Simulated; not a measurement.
Sb3H3 at 10 levels of theory: results, times and hardware

Sb3H3 has 6 atoms, and is taken here as neutral and with spin multiplicity 1. A run at the CCSD(T)/def2-TZVP level (168 basis functions) finished in 92 s, on 4 threads of an Intel Xeon at 2.5 GHz, building on an earlier run.

Neighbour distances: Sb–Sb 2.89 Å, Sb–H 1.73 Å. Single points, computed with an electronic-structure code. Settings: def2-TZVP (168 functions); no search from other starts; core potential; started from an earlier run. Each run used 4 threads of an Intel Xeon at 2.5 GHz.

Method        Energy (hartree)  Correlation energy (hartree)  HOMO–LUMO gap (eV)  Wall time  Notes
LDA           −721.50355        –                             3.45                2.0 s
BLYP-D4       −722.47938        –                             3.41                2.5 s
r²SCAN-D4     −722.89653        –                             3.75                4.4 s
HF            −719.56160        –                             9.14                4.3 s
BHLYP-D4      −722.41910        –                             6.26                6.5 s
CAM-B3LYP-D4  −722.57220        –                             6.76                5.5 s
PBE0-D4       −722.63873        –                             4.90                4.3 s
PBE-QIDH      −722.02206        –                             –                   8.5 s      12 frozen orbitals
RPA@PBE       −720.94605        −1.43449                      –                   7.5 s      12 frozen orbitals
CCSD(T)       −720.62072        −1.05910                      –                   92 s       12 frozen orbitals

No ratio to LDA is drawn for the higher levels, because of a start from an earlier run.

The CCSD(T) run was launched with:
    dft run in.yaml --threads 4 --pin off --events-out ev --progress --plain --max-ram 3916MiB

Times are wall-clock times, each measured once on a shared host, where other jobs can slow it. The times of the program are those of a development build of December 2026. The results hold for the settings shown, and need not be converged.
